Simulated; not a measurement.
# C18H14: results and run times by method

C18H14 (SMILES c1ccc(-c2ccc(-c3ccccc3)cc2)cc1) has 32 atoms, and is taken here as neutral and with spin multiplicity 3, which need not be its ground state. A run at the PBE0-D4/def2-TZVP level (642 basis functions) took 13 s, on one NVIDIA H100 GPU and 2 threads of an AMD EPYC 7R13 (Zen 3).

Neighbour distances: C–C 1.39 to 1.48 Å, C–H 1.09 Å. Single points, run with an electronic-structure code. Settings: def2-TZVP (642 functions); unrestricted; no search from other starts; density fitting. Hardware for each run: one NVIDIA H100 GPU and 2 threads of an AMD EPYC 7R13 (Zen 3).

| Method | Energy (hartree) | Wall time | Notes |
| --- | --- | --- | --- |
| PBE-D4 | −693.62753 | 8.0 s | started from an earlier run |
| PBE0-D4 | −693.67907 | 13 s |  |

No cost ratio is given, since the runs differ in settings.

The PBE0-D4 run was launched with `dft run in.yaml --threads 2 --pin off --events-out ev --progress --plain --max-ram 32768MiB --backend cuda --devices 0, --max-vram 18GiB`.

Times are wall-clock times, each measured once on a host shared with other jobs, which makes it rough. Other jobs may have used the GPU too. The times of the program are those of a development build of December 2026. Results belong to these settings; their convergence is not shown here.
